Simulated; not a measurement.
# How long does CCSD(T) take for SnNH3?

SnNH3 (SMILES [NH2][SnH]) has 5 atoms, and is taken here as neutral and with spin multiplicity 3, which need not be its ground state. A run at the CCSD(T)/def2-TZVPP level (123 basis functions) took 66 s, on 1 thread of an Intel Xeon Platinum 8259CL (Cascade Lake). Every run below took under five minutes.

Neighbour distances: Sn–N 2.11 Å, Sn–H 1.77 Å, N–H 1.02 Å. Single points, run with an electronic-structure code. Settings: unrestricted; core potential. Each one ran with 1 thread of an Intel Xeon Platinum 8259CL (Cascade Lake).

| Method | Basis | Energy (hartree) | Correlation energy (hartree) | Dipole (D) | Wall time | Notes |
| --- | --- | --- | --- | --- | --- | --- |
| PBE0 | def2-TZVPD (120 functions) | −270.75226 | – | 1.38 | 5.4 s | also forces |
| CCSD(T) | def2-TZVPP (123 functions) | −270.05863 | −0.54002 | – | 66 s | 5 frozen orbitals |

No ratio is drawn from the two times, since the runs differ in settings.

Another geometry was used too. Neighbour distances: Sn–N 2.13 Å, Sn–H 1.90 Å, N–H 1.01 Å. Single point, run with an electronic-structure code. Settings: def2-SVP (55 functions); unrestricted; no search from other starts; core potential. r²SCAN-D4 took 1.9 s on 1 thread of an Intel Xeon Platinum 8259CL (Cascade Lake). Result: energy −270.77648 hartree.

The CCSD(T)/def2-TZVPP run was launched with `dft run input.yaml --threads 1 --pin off --max-ram 2610MiB --events-out events.jsonl --progress --plain --runs-dir runs`.

Times are wall-clock times, each measured once on a shared host, where other jobs can slow it. The program was a development build of December 2026, and later builds may differ in speed. Unless noted, its times include a search for a lower state from other starts. Results belong to these settings; their convergence is not shown here.
